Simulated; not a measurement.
# Zr2NHF6: results and run times by method

Zr2NHF6 has 10 atoms, and is taken here with a charge of −1 and with spin multiplicity 2. A run at the PBE0-D4/def2-TZVPD level (366 basis functions) needed 27 s, on 4 threads of an Arm Neoverse V2. Every run below took under a minute.

Neighbour distances: Zr–Zr 3.32 Å, Zr–F 1.91 to 2.42 Å, Zr–N 1.98 to 2.12 Å, N–H 1.03 Å. Single points, computed with an electronic-structure code. Settings: def2-TZVPD (366 functions); unrestricted; no search from other starts; core potential. Hardware for each run: 4 threads of an Arm Neoverse V2.
- PBE-D4 (started from an earlier run): 14 s; energy −748.88657 hartree
- LC-ωPBE (started from an earlier run): 40 s; energy −749.13180 hartree
- PBE0-D4: 27 s; energy −748.80887 hartree

No ratio to PBE-D4 is drawn for LC-ωPBE or PBE0-D4, because of different settings or a start from an earlier run. The highest filled level lies above zero in at least one run, where the extra charge is then held only by the finite basis.

The PBE0-D4 run was launched with `dft run in.yaml --threads 4 --pin off --events-out ev --progress --plain --max-ram 4787MiB`.

Each time is the wall time of a single run on a host shared with other jobs, which makes it rough. The times of the program are those of a development build of December 2026. Results belong to these settings; their convergence is not shown here.
